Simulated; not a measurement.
SiN2H5OCl: results and run times by method

SiN2H5OCl (SMILES N[Si](N)(O)Cl) has 10 atoms, and is taken here as neutral and with spin multiplicity 1. A run at the CCSD(T)/def2-TZVPP level (247 basis functions) took 36 s, on 4 threads of an AMD EPYC 9R45 (Zen 5). Every run below took under a minute.

Neighbour distances include: Si–Cl 2.08 Å, Si–O 1.64 Å, Si–N 1.69 Å, O–H 0.96 Å. Single points, run with an electronic-structure code. Hardware for each run: 4 threads of an AMD EPYC 9R45 (Zen 5).

Method        Basis                       Energy (hartree)  Correlation energy (hartree)  HOMO–LUMO gap (eV)  Dipole (D)  Wall time  Notes
LDA           def2-TZVPP (247 functions)  −933.64028        –                             6.15                –           0.50 s
revPBE-D4     def2-TZVPP (247 functions)  −937.54056        –                             6.13                –           0.70 s
B97M-V        def2-TZVPP (247 functions)  −937.49698        –                             6.76                –           2.2 s
r²SCAN-D4     def2-TZVPP (247 functions)  −937.58226        –                             7.16                1.27        1.5 s      also forces
CAM-B3LYP-D4  def2-TZVPP (247 functions)  −937.69178        –                             10.66               –           1.2 s
HSE06-D4      def2-TZVPP (247 functions)  −937.23386        –                             7.69                –           1.2 s
PBE0-D4       def2-TZVPP (247 functions)  −937.25754        –                             8.46                –           1.1 s
PBE-QIDH      def2-TZVPP (247 functions)  −937.06426        –                             –                   –           1.9 s      13 frozen orbitals
MP2           def2-QZVPP (461 functions)  −936.50066        −1.05536                      –                   –           6.5 s      13 frozen orbitals
RPA@PBE       def2-TZVPP (247 functions)  −936.89734        −1.54070                      –                   –           1.8 s      13 frozen orbitals
CCSD(T)       def2-TZVPP (247 functions)  −936.46157        −1.04799                      –                   –           36 s       13 frozen orbitals

With matching settings and hardware, PBE-QIDH/def2-TZVPP took about 0.82 times as long as B97M-V/def2-TZVPP, RPA@PBE/def2-TZVPP about 0.80 times and CCSD(T)/def2-TZVPP about 16 times. A ratio under one can come from fewer iterations or a quieter host. No ratio to B97M-V/def2-TZVPP is drawn for MP2/def2-QZVPP, since the runs differ in settings.

The CCSD(T)/def2-TZVPP run was launched with:
    dft run in.yaml --threads 4 --pin off --events-out ev --progress --plain --max-ram 10444MiB

Times are wall-clock times, each measured once on a host shared with other jobs, which makes it rough. The program was a development build of December 2026, and later builds may differ in speed. Unless noted, its times include a search for a lower state from other starts. Results belong to these settings; their convergence is not shown here.
